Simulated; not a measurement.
# How long does PBE0 take for In9As10H28?

In9As10H28 has 47 atoms, and is taken here with a charge of +1 and with spin multiplicity 3, which need not be its ground state. A run at the PBE0-D4/def2-TZVP level (1098 basis functions) finished in 43 s, on one NVIDIA H100 GPU and 11 threads of an AMD EPYC 7R13 (Zen 3). Every run below took under a minute.

Neighbour distances: In–As 2.61 to 2.78 Å, In–H 1.72 to 1.76 Å, As–H 1.53 Å. Single points, run with an electronic-structure code. Settings: def2-TZVP (1098 functions); unrestricted; no search from other starts; density fitting; core potential. Each one ran with one NVIDIA H100 GPU and 11 threads of an AMD EPYC 7R13 (Zen 3).
- PBE-D4 (started from an earlier run): 28 s; energy −24083.54780 hartree
- PBE0-D4: 43 s; energy −24084.20592 hartree

No cost ratio is given, since the runs differ in settings.

The PBE0-D4 run was launched with `dft run in.yaml --threads 11 --pin off --events-out ev --progress --plain --max-ram 166912MiB --backend cuda --devices 0, --max-vram 75GiB`.

Each time is the wall time of a single run on a host shared with other jobs, which makes it rough. The times of the program are those of a development build of December 2026. The results hold for the settings shown, and need not be converged.
